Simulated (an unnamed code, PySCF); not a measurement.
# C5H6Se2: results and run times by method

C5H6Se2 (SMILES CC1=C[Se]C=C[Se]1) has 13 atoms, and is taken here as neutral and with spin multiplicity 1.

Neighbour distances: C–Se 1.90 to 1.93 Å, C–C 1.32 to 1.50 Å, C–H 1.08 to 1.09 Å. Single points, run with the unnamed code. Each one ran with 4 threads of an Arm Neoverse V1.
- r²SCAN-D4 (def2-SVP, 164 functions; no search from other starts): 3.3 s; energy −4996.35092 hartree
- HF (STO-3G, 67 functions): 0.44 s; energy −4937.58651 hartree

No cost ratio is given, since the runs differ in settings.

Neighbour distances: C–Se 1.90 to 1.93 Å, C–C 1.32 to 1.50 Å, C–H 1.08 to 1.09 Å. TDDFT calculation with polarisability, computed with PySCF 2.14.0 (with in-house routines). Settings: def2-SVPD (230 functions); density fitting; PBE0 (6 singlets and 2 triplets). Result: lowest singlet excitation 3.72 eV, HOMO–LUMO gap 5.04 eV.

The r²SCAN-D4/def2-SVP run was launched with `dft run input.yaml --threads 4 --pin off --max-ram 7830MiB --events-out events.jsonl --progress --plain --runs-dir runs`.

Times are wall-clock times, each measured once on a shared host, where other jobs can slow it. The unnamed code was a development build of December 2026, and later builds may differ in speed. Unless noted, its times include a search for a lower state from other starts. Results belong to these settings; their convergence is not shown here.
